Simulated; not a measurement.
# Ga2Te2O at 2 levels of theory: results, times and hardware

The system is a crystal of composition Ga2Te2O. A run at the r²SCAN level (10 atoms, 6×6×2 k mesh) took 29 s, on 1 thread of an Intel Xeon Platinum 8488C (Sapphire Rapids). Every run below took under a minute.

Cell: 10 atoms, space group P6_3/mmc, edges of 4.167, 4.167 and 20.564 Å, angles of 90°, 90° and 120°, 30.93 Å³ per atom. Single points with forces and stress, run with an electronic-structure code. Settings: no spin polarisation. Hardware for each run: 1 thread of an Intel Xeon Platinum 8488C (Sapphire Rapids).

| Method | Basis | k mesh | Gap (eV) | Pressure (GPa) | Largest force (eV/Å) | Wall time |
| --- | --- | --- | --- | --- | --- | --- |
| PBE | PAW, 420 eV | 6×6×1 | 1.39 | 0.0 | 0.005 | 7.4 s |
| r²SCAN | PAW, 500 eV | 6×6×2 | 1.79 | −1.9 | 0.270 | 29 s |

No ratio is drawn from the two times, since the runs differ in settings.

The r²SCAN run was launched with `dft run input.yaml --threads 1 --pin off --max-ram 2560MiB --backend cpu --events-out ev --progress --plain --runs-dir out`.

Times are wall-clock times, each measured once on a host shared with other jobs, which makes it rough. The times of the program are those of a development build of December 2026. Gaps are read on the k mesh, which can miss the band edges. The results hold for the settings shown, and need not be converged.
